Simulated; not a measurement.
# Timings for Si2HS: PBE, CCSD(T) and more

Si2HS has 4 atoms, and is taken here with a charge of −1 and with spin multiplicity 1. A run at the CCSD(T)/def2-TZVPPD level (164 basis functions) needed 16 s, on 2 threads of an Intel Xeon Platinum 8259CL (Cascade Lake).

Neighbour distances: Si–S 2.11 to 2.32 Å, Si–Si 2.34 Å, Si–H 1.55 Å. Single points, run with an electronic-structure code. Settings: def2-TZVPPD (164 functions). Hardware for each run: 2 threads of an Intel Xeon Platinum 8259CL (Cascade Lake).

| Method | Energy (hartree) | Correlation energy (hartree) | HOMO–LUMO gap (eV) | Wall time | Notes |
| --- | --- | --- | --- | --- | --- |
| PBE-D4 | −977.39680 | – | – | 2.1 s |  |
| r²SCAN-D4 | −977.76871 | – | – | 3.4 s |  |
| B3LYP-D4 | −977.91247 | – | – | 3.1 s |  |
| PBE0-D4 | −977.47324 | – | 3.04 | 2.7 s |  |
| ωB97M-V | −977.78975 | – | – | 8.0 s |  |
| CCSD(T) | −976.47879 | −0.46557 | – | 16 s | 15 frozen orbitals |

With matching settings and hardware, r²SCAN-D4 took about 1.6 times as long as PBE-D4, ωB97M-V about 3.8 times and CCSD(T) about 7.4 times.

The CCSD(T) run was launched with `dft run in.yaml --threads 2 --pin off --events-out ev --progress --plain --max-ram 4352MiB`.

Times are wall-clock times, each measured once on a shared host, where other jobs can slow it. The times of the program are those of a development build of December 2026. Unless noted, its times include a search for a lower state from other starts. The results hold for the settings shown, and need not be converged.
